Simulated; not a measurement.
# The cost of calculations on Ga2HCl

Ga2HCl has 4 atoms, and is taken here with a charge of +1 and with spin multiplicity 2. A run at the CCSDT(Q)/cc-pVDZ level (77 basis functions) finished in 7.4 min, on 1 thread of an Intel Xeon at 2.5 GHz. Every run below took under ten minutes.

Neighbour distances: Ga–Ga 2.69 Å, Ga–Cl 2.19 Å, Ga–H 1.81 Å. Single points, run with an electronic-structure code. Settings: cc-pVDZ (77 functions). Each run used 1 thread of an Intel Xeon at 2.5 GHz.

| Method | Energy (hartree) | Correlation energy (hartree) | Wall time | Notes |
| --- | --- | --- | --- | --- |
| PBE | −4309.40862 | – | 12 s | unrestricted |
| r²SCAN | −4310.11231 | – | 31 s | unrestricted; also forces |
| HF | −4306.26954 | – | 49 s | unrestricted |
| B3LYP | −4310.29359 | – | 19 s | unrestricted |
| CAM-B3LYP | −4310.41449 | – | 21 s | unrestricted |
| PBE0 | −4309.51559 | – | 22 s | unrestricted; also forces |
| PBE-QIDH | −4308.60516 | – | 36 s | 33 frozen orbitals; unrestricted |
| MP2 | −4306.48717 | −0.21763 | 31 s | 33 frozen orbitals; unrestricted |
| RPA@PBE | −4306.63064 | −0.41937 | 17 s | 33 frozen orbitals; unrestricted |
| SC-NEVPT2(9,9) | −4306.49668 | – | 1.8 min | frozen core; restricted open-shell |
| CCSD(T) | −4306.53247 | −0.26293 | 2.3 min | 33 frozen orbitals; unrestricted; also forces |
| CCSDT(Q) | −4306.53455 | −0.26500 | 7.4 min | 33 frozen orbitals; unrestricted |

No ratio to PBE is drawn for the higher levels, because of different settings or searches for a lower state. CCSDT(Q) lies 2.08 millihartree below CCSD(T).

The CCSDT(Q) run was launched with `dft run in.yaml --threads 1 --pin off --events-out ev --progress --plain --max-ram 2393MiB`.

Times are wall-clock times, each measured once on a shared host, where other jobs can slow it. The program was a development build of December 2026, and later builds may differ in speed. Unless noted, its times include a search for a lower state from other starts. Results belong to these settings; their convergence is not shown here.
